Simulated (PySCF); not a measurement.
# C2DyO6 at 4 levels of theory: results, times and hardware

C2DyO6 has 9 atoms, and is taken here with a charge of −1 and with spin multiplicity 1. A run at the PBE0 level (145 basis functions) needed 6.6 s in PySCF, on 4 threads of an Arm Neoverse V2, building on an earlier run. Every run below took under ten seconds.

Neighbour distances: Dy–O 2.18 Å, Dy–C 2.63 Å, C–O 1.22 to 1.37 Å. Single points with forces, run with PySCF 2.14.0. Settings: Dy lcecp-1-SVP with ECP55, O def2-SVP, C def2-SVP (145 functions); density fitting; 9 f electrons in the core, outside the multiplicity; started from an earlier run. Each run used 4 threads of an Arm Neoverse V2.

| Method | Energy (hartree) | HOMO–LUMO gap (eV) | Wall time |
| --- | --- | --- | --- |
| TPSS | −564.63041 | 3.06 | 8.7 s |
| r²SCAN | −564.32805 | 3.47 | 9.3 s |
| CAM-B3LYP | −564.35413 | 7.23 | 9.5 s |
| PBE0 | −564.00005 | 5.13 | 6.6 s |

No ratio to TPSS is drawn for CAM-B3LYP or PBE0, because of a start from an earlier run.

The PBE0 run was launched with `OMP_NUM_THREADS=4 python run.py`.

Times are wall-clock times, each measured once on a shared host, where other jobs can slow it. Results belong to these settings; their convergence is not shown here.
